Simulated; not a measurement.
# What PBE0 and CCSD(T) cost for CHAlS2

CHAlS2 has 5 atoms, and is taken here as neutral and with spin multiplicity 1. A run at the CCSD(T)/def2-TZVP level (148 basis functions) needed 50 s, on 1 thread of an Intel Xeon at 2.5 GHz (Skylake/Cascade Lake).

Neighbour distances: Al–S 2.02 to 2.47 Å, C–S 1.66 Å, Al–C 1.92 Å, C–H 1.10 Å. Single points, computed with an electronic-structure code. Hardware for each run: 1 thread of an Intel Xeon at 2.5 GHz (Skylake/Cascade Lake).
- PBE0 (def2-TZVPD, 181 functions; also forces): 21 s; energy −1077.12336 hartree, HOMO–LUMO gap 2.40 eV, dipole 6.03 D
- CCSD(T) (def2-TZVP, 148 functions; 16 frozen orbitals): 50 s; energy −1076.08813 hartree, correlation energy −0.61882 hartree

No ratio is drawn from the two times, since the runs differ in settings.

The CCSD(T)/def2-TZVP run was launched with `dft run input.yaml --threads 1 --pin off --max-ram 2610MiB --events-out events.jsonl --progress --plain --runs-dir runs`.

Each time is the wall time of a single run on a host shared with other jobs, which makes it rough. The times of the program are those of a development build of December 2026. Unless noted, its times include a search for a lower state from other starts. Results belong to these settings; their convergence is not shown here.
